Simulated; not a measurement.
# Timings for B4O2: PBE, MP2 and more

B4O2 (SMILES [O+]#[B-]B=[B-][B-]#[O+]) has 6 atoms, and is taken here with a charge of −1 and with spin multiplicity 2. A run at the MP2/def2-QZVPPD level (378 basis functions) finished in 41 s, on 8 threads of an Intel Xeon 6975P-C (Granite Rapids). Every run below took under a minute.

Neighbour distances: B–O 1.22 Å, B–B 1.49 to 1.61 Å. Single points, run with an electronic-structure code. Settings: unrestricted. Hardware for each run: 8 threads of an Intel Xeon 6975P-C (Granite Rapids).

| Method | Basis | Energy (hartree) | Correlation energy (hartree) | Wall time | Notes |
| --- | --- | --- | --- | --- | --- |
| LDA | def2-TZVPPD | −247.87352 | – | 1.7 s |  |
| PBE-D4 | def2-TZVPPD | −249.73792 | – | 1.7 s |  |
| r²SCAN-D4 | def2-TZVPPD | −249.90578 | – | 2.7 s |  |
| B3LYP-D4 | def2-TZVPPD | −250.06813 | – | 2.6 s |  |
| PBE0-D4 | def2-SVPD (126 functions) | −249.46803 | – | 0.77 s |  |
| ωB97M-V | def2-TZVPPD | −249.96343 | – | 4.1 s |  |
| B2PLYP | def2-TZVPPD | −249.85514 | – | 4.4 s | 6 frozen orbitals |
| MP2 | def2-QZVPPD (378 functions) | −249.50880 | −0.86213 | 41 s | 6 frozen orbitals |
| CCSD(T) | def2-TZVPPD | −249.50756 | −0.87166 | 23 s | 6 frozen orbitals |

No ratio to PBE-D4/def2-TZVPPD is drawn for the higher levels, because of different settings or searches for a lower state. ⟨S²⟩ of the unrestricted determinant reaches 1.05, against 0.75 for a pure spin state. The T1 diagnostic reaches 0.045, so coupled cluster is less dependable here than usual.

The MP2/def2-QZVPPD run was launched with `dft run input.yaml --threads 8 --pin off --max-ram 22528MiB --backend cpu --events-out ev --progress --plain --runs-dir out`.

Each time is the wall time of a single run on a host shared with other jobs, which makes it rough. The times of the program are those of a development build of December 2026. Unless noted, its times include a search for a lower state from other starts. The results hold for the settings shown, and need not be converged.
